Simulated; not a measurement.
# CH3ClO2SW at 2 levels of theory: results, times and hardware

CH3ClO2SW has 9 atoms, and is taken here with a charge of +1 and with spin multiplicity 2. A run at the PBE0/def2-SVPD level (179 basis functions) needed 22 s, on 2 threads of an Arm Neoverse V2. Every run below took under five minutes.

Neighbour distances include: W–Cl 2.28 Å, W–S 2.13 Å, W–O 1.70 to 1.84 Å, C–O 1.40 Å. Single point, run with an electronic-structure code. Settings: def2-SVPD (179 functions); unrestricted; core potential. PBE0 took 22 s on 2 threads of an Arm Neoverse V2. Result: energy −1114.77538 hartree.

Another geometry was used too. Neighbour distances include: W–Cl 2.26 Å, W–S 2.13 Å, W–O 1.70 to 1.84 Å, C–O 1.41 Å. Single point with forces, run with an electronic-structure code. Settings: x2c-TZVPPall (316 functions); unrestricted. CAM-B3LYP-D3(BJ)-ATM took 1.7 min on 4 threads of an Arm Neoverse V2. Result: energy −17197.86362 hartree.

The PBE0/def2-SVPD run was launched with `dft run input.yaml --threads 2 --pin off --max-ram 5220MiB --events-out events.jsonl --progress --plain --runs-dir runs`.

Times are wall-clock times, each measured once on a shared host, where other jobs can slow it. The program was a development build of December 2026, and later builds may differ in speed. Unless noted, its times include a search for a lower state from other starts. The results hold for the settings shown, and need not be converged.
